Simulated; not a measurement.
BNHOF: results and run times by method

BNHOF has 5 atoms, and is taken here with a charge of +1 and with spin multiplicity 2. A run at the MP2/def2-TZVPP level (138 basis functions) finished in 2.9 s, on 1 thread of an Arm Neoverse V1. Every run below took under ten seconds.

Neighbour distances include: N–O 1.39 Å, B–F 1.26 Å, B–O 1.42 Å, B–N 1.42 Å. Single points, computed with an electronic-structure code. Settings: unrestricted. Each run used 1 thread of an Arm Neoverse V1.

Method   Basis                       Energy (hartree)  Correlation energy (hartree)  Wall time  Notes
PBE0     def2-TZVPD (163 functions)  −254.76492        –                             7.2 s      also forces
MP2      def2-TZVPP (138 functions)  −254.54870        −0.73764                      2.9 s      4 frozen orbitals
CCSD(T)  def2-SVP (61 functions)     −254.11289        −0.61897                      6.0 s      4 frozen orbitals

No ratio to PBE0/def2-TZVPD is drawn for MP2/def2-TZVPP or CCSD(T)/def2-SVP, since the runs differ in settings.

The MP2/def2-TZVPP run was launched with:
    dft run input.yaml --threads 1 --pin off --max-ram 2610MiB --events-out events.jsonl --progress --plain --runs-dir runs

Times are wall-clock times, each measured once on a shared host, where other jobs can slow it. The program was a development build of December 2026, and later builds may differ in speed. Unless noted, its times include a search for a lower state from other starts. The results hold for the settings shown, and need not be converged.
